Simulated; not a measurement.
# What HF and r²SCAN cost for InSi2F2

InSi2F2 (SMILES F[Si][In]([F])[Si]) has 5 atoms, and is taken here as neutral and with spin multiplicity 2. A run at the r²SCAN-D4/def2-SVP level (90 basis functions) finished in 8.4 s, on 2 threads of an Intel Xeon Platinum 8259CL (Cascade Lake). Every run below took under a minute.

Neighbour distances: In–Si 2.70 to 2.71 Å, In–F 2.15 Å, Si–F 1.68 Å. Single points, run with an electronic-structure code. Settings: unrestricted. Each one ran with 2 threads of an Intel Xeon Platinum 8259CL (Cascade Lake).
- r²SCAN-D4 (def2-SVP, 90 functions; no search from other starts; core potential): 8.4 s; energy −968.34833 hartree
- HF (STO-3G, 55 functions): 11 s; energy −6449.98407 hartree

No cost ratio is given, since the runs differ in settings. ⟨S²⟩ of the unrestricted determinant reaches 1.00, against 0.75 for a pure spin state.

The r²SCAN-D4/def2-SVP run was launched with `dft run input.yaml --threads 2 --pin off --max-ram 4350MiB --events-out events.jsonl --progress --plain --runs-dir runs`.

Each time is the wall time of a single run on a shared host, where other jobs can slow it. The times of the program are those of a development build of December 2026. Unless noted, its times include a search for a lower state from other starts. The results hold for the settings shown, and need not be converged.
